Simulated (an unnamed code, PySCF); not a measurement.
# The cost of calculations on C4H9Cl

C4H9Cl (SMILES CC(C)(C)Cl) has 14 atoms, and is taken here as neutral and with spin multiplicity 1. A run at the CCSD(T)/def2-TZVPP level (292 basis functions) finished in 2.6 min in the unnamed code, on 4 threads of an Intel Xeon 6975P-C (Granite Rapids). Every run below took under five minutes.

Neighbour distances: C–Cl 1.82 Å, C–C 1.52 Å, C–H 1.09 Å. Single points, run with the unnamed code. Each one ran with 4 threads of an Intel Xeon 6975P-C (Granite Rapids).

| Method | Basis | Energy (hartree) | Correlation energy (hartree) | HOMO–LUMO gap (eV) | Dipole (D) | Wall time | Notes |
| --- | --- | --- | --- | --- | --- | --- | --- |
| LDA | def2-TZVPP (292 functions) | −615.13594 | – | 6.43 | – | 1.2 s |  |
| revPBE-D4 | def2-TZVPP (292 functions) | −618.03003 | – | 6.55 | – | 1.7 s |  |
| B97M-V | def2-TZVPP (292 functions) | −618.01961 | – | 7.30 | – | 6.0 s |  |
| r²SCAN-D4 | def2-TZVPP (292 functions) | −618.00355 | – | 7.14 | 2.23 | 3.6 s | also forces |
| HF | aug-pcseg-2 (441 functions) | −616.28980 | – | – | – | 3.7 s |  |
| HSE06-D4 | def2-TZVPP (292 functions) | −617.77362 | – | 8.25 | – | 2.9 s |  |
| PBE0-D4 | def2-TZVPP (292 functions) | −617.79238 | – | 9.04 | – | 2.7 s |  |
| r²SCANh-D4 | def2-TZVPP (292 functions) | −617.99769 | – | 8.06 | – | 4.8 s |  |
| PBE-QIDH | def2-TZVPP (292 functions) | −617.68286 | – | – | – | 4.7 s | 9 frozen orbitals |
| MP2 | def2-QZVPP (568 functions) | −617.28088 | −0.96568 | – | – | 22 s | 9 frozen orbitals |
| RPA@PBE | def2-TZVPP (292 functions) | −617.75805 | −1.51264 | – | – | 4.3 s | 9 frozen orbitals |
| CCSD(T) | def2-TZVPP (292 functions) | −617.29436 | −0.99938 | – | – | 2.6 min | 9 frozen orbitals |

At the same numerical settings on the same kind of machine, PBE-QIDH/def2-TZVPP took about 3.9 times as long as LDA/def2-TZVPP, RPA@PBE/def2-TZVPP about 3.5 times and CCSD(T)/def2-TZVPP about 130 times. No ratio to LDA/def2-TZVPP is drawn for r²SCAN-D4/def2-TZVPP or MP2/def2-QZVPP, since the runs differ in settings.

Another geometry was used too. Neighbour distances: C–Cl 1.83 Å, C–C 1.52 Å, C–H 1.10 Å. NMR calculations, computed with PySCF 2.14.0 (with in-house routines). Settings: pcSseg-1 (137 functions); density fitting. Hardware for each run: 1 thread of an Arm Neoverse V1.

| Method | Mean C shielding (ppm) | Mean H shielding (ppm) | HOMO–LUMO gap (eV) |
| --- | --- | --- | --- |
| PBE | 134.0 | 29.62 | 6.48 |
| B3LYP | 133.6 | 29.84 | 8.47 |

The CCSD(T)/def2-TZVPP run was launched with `dft run in.yaml --threads 4 --pin off --events-out ev --progress --plain --max-ram 10444MiB`.

Times are wall-clock times, each measured once on a shared host, where other jobs can slow it. The times of the unnamed code are those of a development build of December 2026. Unless noted, its times include a search for a lower state from other starts. The results hold for the settings shown, and need not be converged.
